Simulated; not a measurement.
# How long does RPA@PBE take for Sn9?

Sn9 has 9 atoms, and is taken here as neutral and with spin multiplicity 1. A run at the RPA@PBE/def2-SVP level (234 basis functions) needed 32 s, on 4 threads of an Arm Neoverse V2, building on an earlier run.

Neighbour distances: Sn–Sn 2.94 to 3.44 Å. Single points, computed with an electronic-structure code. Settings: def2-SVP (234 functions); no search from other starts; core potential; started from an earlier run. Each one ran with 4 threads of an Arm Neoverse V2.

| Method | Energy (hartree) | Correlation energy (hartree) | HOMO–LUMO gap (eV) | Dipole (D) | Wall time | Notes |
| --- | --- | --- | --- | --- | --- | --- |
| PBE-D4 | −1929.15463 | – | 1.48 | – | 8.5 s |  |
| r²SCAN-D4 | −1929.83304 | – | 1.63 | 0.34 | 23 s | also forces |
| B3LYP-D4 | −1929.76633 | – | 2.34 | – | 21 s |  |
| BHLYP-D4 | −1928.47794 | – | 3.66 | – | 22 s |  |
| PBE0-D4 | −1929.19709 | – | 2.57 | – | 27 s |  |
| MP2 | −1921.42640 | −1.03730 | – | – | 24 s | 36 frozen orbitals |
| RPA@PBE | −1921.76776 | −1.48794 | – | – | 32 s | 36 frozen orbitals |

No ratio to PBE-D4 is drawn for the higher levels, because of different settings or a start from an earlier run.

The RPA@PBE run was launched with `dft run in.yaml --threads 4 --pin off --events-out ev --progress --plain --max-ram 6963MiB`.

Each time is the wall time of a single run on a shared host, where other jobs can slow it. The program was a development build of December 2026, and later builds may differ in speed. The results hold for the settings shown, and need not be converged.
